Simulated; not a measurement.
# What HF and r²SCAN cost for C5H5BFP

C5H5BFP (SMILES Bc1ccpc(F)c1) has 13 atoms, and is taken here as neutral and with spin multiplicity 1. A run at the r²SCAN-D4/def2-SVP level (141 basis functions) needed 3.3 s, on 2 threads of an Intel Xeon Platinum 8259CL (Cascade Lake).

Neighbour distances include: C–P 1.74 Å, C–F 1.36 Å, C–C 1.37 to 1.40 Å, B–C 1.55 Å. Single points, run with an electronic-structure code. Each one ran with 2 threads of an Intel Xeon Platinum 8259CL (Cascade Lake).

| Method | Basis | Energy (hartree) | HOMO–LUMO gap (eV) | Wall time | Notes |
| --- | --- | --- | --- | --- | --- |
| r²SCAN-D4 | def2-SVP (141 functions) | −659.00340 | 3.31 | 3.3 s | no search from other starts |
| HF | STO-3G (49 functions) | −649.21917 | – | 0.57 s |  |

No cost ratio is given, since the runs differ in settings.

The r²SCAN-D4/def2-SVP run was launched with `dft run input.yaml --threads 2 --pin off --max-ram 5220MiB --events-out events.jsonl --progress --plain --runs-dir runs`.

Times are wall-clock times, each measured once on a host shared with other jobs, which makes it rough. The times of the program are those of a development build of December 2026. Unless noted, its times include a search for a lower state from other starts. Results belong to these settings; their convergence is not shown here.
